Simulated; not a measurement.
# What r²SCAN and CCSD(T) cost for CH3ClFSi2

CH3ClFSi2 (SMILES C[Si](Cl)=[Si]F) has 8 atoms, and is taken here as neutral and with spin multiplicity 2. A run at the CCSD(T)/def2-SVP level (97 basis functions) needed 31 s, on 2 threads of an Intel Xeon Platinum 8259CL (Cascade Lake). Every run below took under a minute.

Neighbour distances include: Si–Cl 2.09 Å, Si–Si 2.37 Å, Si–F 1.64 Å, Si–C 1.89 Å. Single points, computed with an electronic-structure code. Settings: unrestricted. Hardware for each run: 2 threads of an Intel Xeon Platinum 8259CL (Cascade Lake).

| Method | Basis | Energy (hartree) | Correlation energy (hartree) | Wall time | Notes |
| --- | --- | --- | --- | --- | --- |
| MP2 | def2-TZVPP (230 functions) | −1177.36681 | −0.80964 | 25 s | 17 frozen orbitals |
| CCSD(T) | def2-SVP (97 functions) | −1176.69904 | −0.68645 | 31 s | 17 frozen orbitals |

No ratio is drawn from the two times, since the runs differ in settings.

Another geometry was used too. Neighbour distances include: Si–Cl 2.10 Å, Si–Si 2.23 Å, Si–F 1.67 Å, Si–C 1.93 Å. Single point, computed with an electronic-structure code. Settings: def2-SVP (97 functions); unrestricted; no search from other starts. r²SCAN-D4 took 3.6 s on 2 threads of an Intel Xeon Platinum 8259CL (Cascade Lake). Result: energy −1178.38769 hartree.

The CCSD(T)/def2-SVP run was launched with `dft run input.yaml --threads 2 --pin off --max-ram 4350MiB --events-out events.jsonl --progress --plain --runs-dir runs`.

Times are wall-clock times, each measured once on a host shared with other jobs, which makes it rough. The times of the program are those of a development build of December 2026. Unless noted, its times include a search for a lower state from other starts. Results belong to these settings; their convergence is not shown here.
